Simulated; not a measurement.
The cost of calculations on C3H11BSe

C3H11BSe (SMILES [BH3-][SeH+]C(C)C) has 16 atoms, and is taken here as neutral and with spin multiplicity 1. A run at the r²SCAN-D4/def2-SVP level (143 basis functions) took 3.3 s, on 2 threads of an Arm Neoverse V2. Every run below took under ten seconds.

Neighbour distances include: C–Se 2.01 Å, B–Se 2.10 Å, C–C 1.52 Å, Se–H 1.47 Å. Single points, computed with an electronic-structure code. Each run used 2 threads of an Arm Neoverse V2.

Method     Basis                     Energy (hartree)  HOMO–LUMO gap (eV)  Wall time  Notes
r²SCAN-D4  def2-SVP (143 functions)  −2546.81662       5.73                3.3 s      no search from other starts
HF         STO-3G (49 functions)     −2516.53644       –                   0.26 s

No ratio is drawn from the two times, since the runs differ in settings.

The r²SCAN-D4/def2-SVP run was launched with:
    dft run input.yaml --threads 2 --pin off --max-ram 6090MiB --events-out events.jsonl --progress --plain --runs-dir runs

Each time is the wall time of a single run on a shared host, where other jobs can slow it. The program was a development build of December 2026, and later builds may differ in speed. Unless noted, its times include a search for a lower state from other starts. The results hold for the settings shown, and need not be converged.
